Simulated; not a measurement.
# Timings for C4H6B2N2: r²SCAN, CCSD(T) and more

C4H6B2N2 (SMILES Bc1cc(B)ncn1) has 14 atoms, and is taken here as neutral and with spin multiplicity 1. A run at the CCSD(T)/def2-SVP level (142 basis functions) took 2.2 min, on 2 threads of an AMD EPYC (Zen 3). Every run below took under five minutes.

Neighbour distances include: C–N 1.33 to 1.36 Å, C–C 1.41 Å, B–C 1.57 Å, C–H 1.09 to 1.10 Å. Single points, computed with an electronic-structure code. Each one ran with 2 threads of an AMD EPYC (Zen 3).
- MP2 (def2-TZVPP, 332 functions; 8 frozen orbitals): 74 s; energy −314.49577 hartree, correlation energy −1.20053 hartree
- CCSD(T) (def2-SVP, 142 functions; 8 frozen orbitals): 2.2 min; energy −314.02694 hartree, correlation energy −1.07991 hartree

No cost ratio is given, since the runs differ in settings.

Another geometry was used too. Neighbour distances include: C–N 1.32 to 1.34 Å, C–C 1.40 Å, B–C 1.56 Å, C–H 1.08 Å. Single point, computed with an electronic-structure code. Settings: def2-SVP (142 functions); no search from other starts. r²SCAN-D4 took 6.3 s on 2 threads of an AMD EPYC (Zen 3). Result: energy −314.74580 hartree, HOMO–LUMO gap 2.11 eV.

The CCSD(T)/def2-SVP run was launched with `dft run input.yaml --threads 2 --pin off --max-ram 5220MiB --events-out events.jsonl --progress --plain --runs-dir runs`.

Times are wall-clock times, each measured once on a shared host, where other jobs can slow it. The times of the program are those of a development build of December 2026. Unless noted, its times include a search for a lower state from other starts. Results belong to these settings; their convergence is not shown here.
